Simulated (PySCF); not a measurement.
# Timings for C8H5F3O: WP04, PBE0 and more

C8H5F3O (SMILES O=C(c1ccccc1)C(F)(F)F) has 17 atoms, and is taken here as neutral and with spin multiplicity 1. An NMR calculation at the PBE0/pcSseg-1 level (229 basis functions) finished in 1.8 min in PySCF, on 1 thread of an Intel Xeon at 2.5 GHz. Every run below took under five minutes.

Neighbour distances: C–F 1.32 to 1.34 Å, C–O 1.20 Å, C–C 1.39 to 1.55 Å, C–H 1.09 Å. NMR calculations, run with PySCF 2.14.0 (with in-house routines). Settings: pcSseg-1 (229 functions); density fitting; continuum solvent, chloroform. Each one ran with 1 thread of an Intel Xeon at 2.5 GHz.

| Method | Mean C shielding (ppm) | Mean H shielding (ppm) | HOMO–LUMO gap (eV) | Wall time |
| --- | --- | --- | --- | --- |
| PBE0 | 43.1 | 23.06 | 5.46 | 1.8 min |
| WP04 | 30.5 | 23.69 | 4.34 | 1.7 min |
| ωB97X-D | 42.2 | 23.16 | 8.94 | 2.5 min |

Each time is the wall time of a single run on a host shared with other jobs, which makes it rough. The results hold for the settings shown, and need not be converged.
